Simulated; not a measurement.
How long does CCSD(T) take for CH5AlGaN?

CH5AlGaN has 9 atoms, and is taken here as neutral and with spin multiplicity 1. A run at the CCSD(T)/def2-SVP level (103 basis functions) finished in 12 s, on 2 threads of an Intel Xeon at 2.5 GHz (Skylake/Cascade Lake). Every run below took under a minute.

Neighbour distances include: Ga–Al 2.71 Å, Ga–N 2.27 Å, Al–N 1.90 Å, C–N 1.27 Å. Single points, run with an electronic-structure code. Each run used 2 threads of an Intel Xeon at 2.5 GHz (Skylake/Cascade Lake).

Method   Basis                       Energy (hartree)  Correlation energy (hartree)  HOMO–LUMO gap (eV)  Dipole (D)  Wall time  Notes
PBE0     def2-TZVPD (216 functions)  −2262.70488       –                             5.30                2.50        16 s       also forces
MP2      def2-TZVPP (222 functions)  −2261.10470       −0.67025                      –                   –           12 s       16 frozen orbitals
CCSD(T)  def2-SVP (103 functions)    −2260.62223       −0.62968                      –                   –           12 s       16 frozen orbitals

No ratio to PBE0/def2-TZVPD is drawn for MP2/def2-TZVPP or CCSD(T)/def2-SVP, since the runs differ in settings.

Another geometry was used too. Neighbour distances include: Ga–Al 2.88 Å, Ga–N 2.10 Å, Al–N 1.95 Å, C–N 1.25 Å. Single point, run with an electronic-structure code. Settings: def2-SVP (103 functions); no search from other starts. r²SCAN-D4 took 2.9 s on 2 threads of an Intel Xeon at 2.5 GHz (Skylake/Cascade Lake). Result: energy −2262.64998 hartree, HOMO–LUMO gap 3.40 eV.

The CCSD(T)/def2-SVP run was launched with:
    dft run input.yaml --threads 2 --pin off --max-ram 4350MiB --events-out events.jsonl --progress --plain --runs-dir runs

Each time is the wall time of a single run on a host shared with other jobs, which makes it rough. The program was a development build of December 2026, and later builds may differ in speed. Unless noted, its times include a search for a lower state from other starts. The results hold for the settings shown, and need not be converged.
